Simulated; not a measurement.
# The cost of calculations on TiCrH4

The system is a crystal of composition TiCrH4. A run at the r²SCAN level (6 atoms, 8×8×10 k mesh) needed 36 s, on 1 thread of an Intel Xeon 6975P-C (Granite Rapids).

Starting cell: 6 atoms, space group Cmmm, edges of 4.256, 4.256 and 3.451 Å, angles of 90°, 90° and 116°, 9.37 Å³ per atom. Relaxation of cell and atoms, computed with an electronic-structure code. Further output: populations. Settings: plane waves to 420 eV with PAW; a 3×3×4 k mesh; spin-polarised. PBE took 19 s on 1 thread of an Intel Xeon 6975P-C (Granite Rapids). Result: relaxed volume 6.53 Å³/atom, no gap, net moment 1.52 μB.

Another cell: 6 atoms, space group Cmmm, edges of 3.661, 3.661 and 2.918 Å, angles of 90°, 90° and 93.5°, 6.50 Å³ per atom. Single point with forces, stress and populations, computed with an electronic-structure code. Settings: plane waves to 500 eV with PAW; an 8×8×10 k mesh; spin-polarised. r²SCAN took 36 s on 1 thread of an Intel Xeon 6975P-C (Granite Rapids). Result: no gap, pressure 0.0 GPa, largest force 0.071 eV/Å, net moment 1.74 μB.

The r²SCAN run was launched with `dft run input.yaml --threads 1 --pin off --max-ram 2560MiB --backend cpu --events-out ev --progress --plain --runs-dir out`.

Each time is the wall time of a single run on a host shared with other jobs, which makes it rough. The times of the program are those of a development build of December 2026. With spin, its times can include a search for a lower state. The 3×3×4 mesh is coarse, and a denser one would cost more. Some runs may not have reached the lowest state. The results hold for the settings shown, and need not be converged.
